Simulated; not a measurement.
# Timings for Ti5Sn19O48: PBEsol and HSE06

The system is a periodic cell of composition Ti5Sn19O48. A run at the HSE06 level (72 atoms, 1×1×1 k mesh) needed 5.3 min, on 7 threads of an Arm Neoverse V2. Every run below took under ten minutes.

Starting cell: 72 atoms, space group P1, edges of 9.471, 9.471 and 9.481 Å, angles of 90°, 11.81 Å³ per atom. Relaxation of the atoms and part of the cell, run with an electronic-structure code. Further output: populations. Settings: plane waves to 420 eV with PAW; a 1×1×1 shifted k mesh; no spin polarisation. PBEsol took 57 s on 7 threads of an Arm Neoverse V2. Result: relaxed volume 11.82 Å³/atom, gap 2.72 eV.

Another cell: 72 atoms, space group P1, edges of 9.485, 9.485 and 9.456 Å, angles of 90°, 11.82 Å³ per atom. Single point with forces, populations and analysis of states, computed with an electronic-structure code. Settings: plane waves to 420 eV with PAW; a 1×1×1 k mesh; no spin polarisation. HSE06 took 5.3 min on 7 threads of an Arm Neoverse V2. Result: gap 3.57 eV, largest force 0.339 eV/Å.

Times are wall-clock times, each measured once on a host shared with other jobs, which makes it rough. The program was a development build of December 2026, and later builds may differ in speed. Gaps are read on the k mesh, which can miss the band edges. Results belong to these settings; their convergence is not shown here.
